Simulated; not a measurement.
How long does CCSD(T) take for CH2LiSb?

CH2LiSb has 5 atoms, and is taken here as neutral and with spin multiplicity 3, which need not be its ground state. A run at the CCSD(T)/def2-TZVPP level (128 basis functions) finished in 2.3 min, on 1 thread of an AMD EPYC (Zen 3). Every run below took under five minutes.

Neighbour distances: C–Sb 2.13 Å, Li–Sb 2.75 Å, Li–C 2.03 Å, C–H 1.10 Å. Single points, computed with an electronic-structure code. Settings: unrestricted; core potential. Each one ran with 1 thread of an AMD EPYC (Zen 3).

Method   Basis                       Energy (hartree)  Correlation energy (hartree)  Dipole (D)  Wall time  Notes
PBE0     def2-TZVPD (128 functions)  −286.99098        –                             4.92        19 s       also forces
CCSD(T)  def2-TZVPP (128 functions)  −286.28904        −0.56249                      –           2.3 min    5 frozen orbitals

No cost ratio is given, since the runs differ in settings.

The CCSD(T)/def2-TZVPP run was launched with:
    dft run input.yaml --threads 1 --pin off --max-ram 2610MiB --events-out events.jsonl --progress --plain --runs-dir runs

Each time is the wall time of a single run on a host shared with other jobs, which makes it rough. The program was a development build of December 2026, and later builds may differ in speed. Unless noted, its times include a search for a lower state from other starts. Results belong to these settings; their convergence is not shown here.
